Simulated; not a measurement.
# The cost of calculations on B5H8I

B5H8I has 14 atoms, and is taken here as neutral and with spin multiplicity 1. A run at the CCSD(T)/def2-SVP level (136 basis functions) needed 23 s, on 4 threads of an Arm Neoverse V2, building on an earlier run. Every run below took under a minute.

Neighbour distances: B–I 2.17 Å, B–B 1.70 to 1.81 Å, B–H 1.19 to 1.36 Å. Single points, computed with an electronic-structure code. Settings: no search from other starts. Hardware for each run: 4 threads of an Arm Neoverse V2.

| Method | Basis | Energy (hartree) | Correlation energy (hartree) | HOMO–LUMO gap (eV) | Dipole (D) | Wall time | Notes |
| --- | --- | --- | --- | --- | --- | --- | --- |
| PBE-D4 | def2-TZVP (253 functions) | −426.61608 | – | 4.33 | 4.00 | 4.3 s | core potential; started from an earlier run; also forces |
| r²SCAN-D4 | def2-TZVP (253 functions) | −426.86951 | – | 4.85 | – | 7.0 s | core potential; started from an earlier run |
| HF | STO-3G (60 functions) | −6977.13182 | – | 13.25 | – | 0.30 s |  |
| CAM-B3LYP-D4 | def2-TZVP (253 functions) | −426.73547 | – | 8.64 | – | 4.9 s | core potential; started from an earlier run |
| HSE06-D4 | def2-TZVP (253 functions) | −426.66943 | – | 5.55 | – | 5.5 s | core potential; started from an earlier run |
| PBE0-D4 | def2-TZVP (253 functions) | −426.68277 | – | 6.32 | – | 4.6 s | core potential; started from an earlier run |
| MP2 | def2-TZVP (253 functions) | −425.83066 | −1.09338 | – | – | 4.7 s | 9 frozen orbitals; core potential; started from an earlier run |
| CCSD(T) | def2-SVP (136 functions) | −425.32133 | −0.72078 | – | – | 23 s | 9 frozen orbitals; core potential; started from an earlier run |

No ratio to PBE-D4/def2-TZVP is drawn for the higher levels, since the runs differ in settings.

The CCSD(T)/def2-SVP run was launched with `dft run in.yaml --threads 4 --pin off --events-out ev --progress --plain --max-ram 4787MiB`.

Times are wall-clock times, each measured once on a shared host, where other jobs can slow it. The times of the program are those of a development build of December 2026. The results hold for the settings shown, and need not be converged.
